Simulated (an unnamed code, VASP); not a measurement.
# How long does HSE06 take for B4As3N?

The system is a crystal of composition B4As3N. A run at the HSE06 level (8 atoms, 4×4×2 k mesh) needed 98 s in the unnamed code, on 4 threads of an Intel Xeon at 2.5 GHz (Skylake/Cascade Lake).

Cell: 8 atoms, space group P-4m2, edges of 3.209, 3.209 and 9.019 Å, angles of 90°, 11.61 Å³ per atom. Single points with forces, stress and bands on a path, run with the unnamed code. Settings: no spin polarisation. Each run used 4 threads of an Intel Xeon at 2.5 GHz (Skylake/Cascade Lake).

| Method | Basis | k mesh | Gap (eV) | Pressure (GPa) | Largest force (eV/Å) | Wall time |
| --- | --- | --- | --- | --- | --- | --- |
| PBE | PAW, 420 eV | 8×8×4 | 0.26 | 2.4 | 0.204 | 12 s |
| r²SCAN | PAW, 500 eV | 8×8×4 | 0.48 | 0.0 | 0.003 | 16 s |
| HSE06 | PAW, 420 eV | 4×4×2 | 1.03 | −1.4 | 0.162 | 98 s |
| PBE0 | PAW, 420 eV | 4×4×2 | 1.74 | −1.4 | 0.153 | 1.8 min |

No ratio to PBE is drawn for r²SCAN, HSE06 or PBE0, since the runs differ in settings.

The cell is the same as above. Single points with forces and stress, run with VASP 6.6.1. Settings: no spin polarisation.

| Method | Basis | k mesh | Gap (eV) | Pressure (GPa) | Largest force (eV/Å) | Notes |
| --- | --- | --- | --- | --- | --- | --- |
| PBE | PAW (As, B, N), 600 eV | 8×8×4 | 0.25 | 3.1 | 0.272 |  |
| r²SCAN | PAW (As, B, N), 660 eV | 8×8×4 | 0.48 | 0.4 | 0.043 | also fields on a grid |
| PBE0 | PAW (As, B, N), 520 eV | 4×4×2 | 1.78 | −1.5 | 0.168 |  |

Starting cell: 8 atoms, space group P-4m2, edges of 3.222, 3.222 and 9.069 Å, angles of 90°, 11.77 Å³ per atom. Relaxation of cell and atoms, computed with the unnamed code. Further output: fields on a grid. Settings: plane waves to 500 eV with PAW; an 8×8×4 k mesh; no spin polarisation. r²SCAN took 60 s on 4 threads of an Intel Xeon at 2.5 GHz (Skylake/Cascade Lake). Result: relaxed volume 11.61 Å³/atom, gap 0.48 eV.

The HSE06 run was launched with `dft run input.yaml --threads 4 --pin off --max-ram 6451MiB --backend cpu --events-out ev --progress --plain --runs-dir out`.

Each time is the wall time of a single run on a shared host, where other jobs can slow it. The unnamed code was a development build of December 2026, and later builds may differ in speed. Gaps are read on the k mesh, which can miss the band edges. Results belong to these settings; their convergence is not shown here.
